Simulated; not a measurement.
# C2H3AlSi: results and run times by method

C2H3AlSi has 7 atoms, and is taken here as neutral and with spin multiplicity 1. A run at the CCSD(T)/def2-TZVPP level (188 basis functions) needed 34 s, on 2 threads of an Arm Neoverse V1.

Neighbour distances include: Al–Si 2.51 Å, Si–C 1.71 Å, Al–C 2.34 Å, C–C 1.34 Å. Single points, computed with an electronic-structure code. Settings: def2-TZVPP (188 functions). Hardware for each run: 2 threads of an Arm Neoverse V1.

| Method | Energy (hartree) | Correlation energy (hartree) | HOMO–LUMO gap (eV) | Wall time | Notes |
| --- | --- | --- | --- | --- | --- |
| PBE-D4 | −609.50635 | – | – | 2.4 s |  |
| r²SCAN-D4 | −609.77839 | – | – | 4.9 s |  |
| B3LYP-D4 | −609.93572 | – | – | 2.9 s |  |
| PBE0-D4 | −609.55245 | – | 4.40 | 2.9 s |  |
| ωB97M-V | −609.81011 | – | – | 10 s |  |
| CCSD(T) | −608.81977 | −0.56385 | – | 34 s | 12 frozen orbitals |

At the same numerical settings on the same kind of machine, r²SCAN-D4 took about 2.1 times as long as PBE-D4, ωB97M-V about 4.2 times and CCSD(T) about 14 times.

The CCSD(T) run was launched with `dft run in.yaml --threads 2 --pin off --events-out ev --progress --plain --max-ram 4352MiB`.

Times are wall-clock times, each measured once on a host shared with other jobs, which makes it rough. The times of the program are those of a development build of December 2026. Unless noted, its times include a search for a lower state from other starts. The results hold for the settings shown, and need not be converged.
